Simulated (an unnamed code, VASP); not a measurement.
# Ba8BeHf7O24 at 2 levels of theory: results, times and hardware

The system is a supercell of composition Ba8BeHf7O24 with a charge of −2 per cell. A run at the HSE06 level (40 atoms, 1×1×1 shifted k mesh) needed 2.7 min in the unnamed code, on 7 threads of an Arm Neoverse V2.

Cell: 40 atoms, edges of 8.315 Å, angles of 90°, 14.37 Å³ per atom. Single point with forces, populations and analysis of states, run with the unnamed code. Settings: plane waves to 420 eV with PAW; a 1×1×1 shifted k mesh; no spin polarisation; symmetry off. HSE06 took 2.7 min on 7 threads of an Arm Neoverse V2. Result: gap 5.99 eV, largest force 0.208 eV/Å.

The cell is the same as above. Single point with forces, stress and fields on a grid, run with VASP 6.6.1. Settings: plane waves to 520 eV with PAW (Ba_sv, Be, Hf_pv, O); a 1×1×1 shifted k mesh; no spin polarisation; symmetry off. PBEsol result: largest force 0.176 eV/Å.

The HSE06 run was launched with `dft run in.yaml --threads 7 --pin off --max-ram 13300MiB --runs-dir r --events-out ev --progress --plain`.

Times are wall-clock times, each measured once on a host shared with other jobs, which makes it rough. The unnamed code was a development build of December 2026, and later builds may differ in speed. Gaps lie between the cell's highest filled and lowest empty level on the k mesh. The 1×1×1 mesh is coarse, and a denser one would cost more. The results hold for the settings shown, and need not be converged.
